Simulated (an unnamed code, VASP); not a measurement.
# MnSb at 4 levels of theory: results, times and hardware

The system is a crystal of composition MnSb. A run at the HSE06 level (4 atoms, 8×8×4 k mesh) needed 2.6 min in the unnamed code, on 4 threads of an Arm Neoverse V2.

Cell: 4 atoms, space group P6_3/mmc, edges of 4.150, 4.150 and 5.780 Å, angles of 90°, 90° and 120°, 21.55 Å³ per atom. Single points with forces and stress, computed with the unnamed code. Settings: spin-polarised.
- LDA (all-electron LAPW; 7×7×5 mesh; also bands on a path): 26 s on 4 threads of an Arm Neoverse V2; no gap, pressure −10.6 GPa, net moment 6.51 μB
- PBE (all-electron LAPW; 7×7×5 mesh; also bands on a path): 28 s on 4 threads of an Arm Neoverse V2; no gap, pressure −3.2 GPa, net moment 6.71 μB
- r²SCAN (plane waves to 500 eV with PAW; 7×7×5 mesh; also bands on a path and band characters): 54 s on 2 threads of an Arm Neoverse V1; no gap, pressure 0.3 GPa, net moment 7.47 μB
- HSE06 (plane waves to 420 eV with PAW; 8×8×4 mesh; also populations and fields on a grid): 2.6 min on 4 threads of an Arm Neoverse V2; no gap, pressure 4.5 GPa, net moment 8.00 μB

No ratio to PBE is drawn for r²SCAN or HSE06, since the runs differ in hardware or settings.

The starting cell is the same as above. Relaxations of cell and atoms, run with VASP 6.6.1.
- PBE (plane waves to 500 eV with PAW (Mn_pv, Sb); 14×14×8 mesh; no spin polarisation): relaxed volume 17.62 Å³/atom, no gap
- r²SCAN (plane waves to 550 eV with PAW (Mn_pv, Sb); 7×7×5 mesh; spin-polarised; also populations): relaxed volume 21.41 Å³/atom, no gap

The HSE06 run was launched with `dft run input.yaml --threads 4 --pin off --max-ram 9216MiB --backend cpu --events-out ev --progress --plain --runs-dir out`.

Each time is the wall time of a single run on a shared host, where other jobs can slow it. The times of the unnamed code are those of a development build of December 2026. With spin, its times can include a search for a lower state. Some runs may not have reached the lowest state. The results hold for the settings shown, and need not be converged.
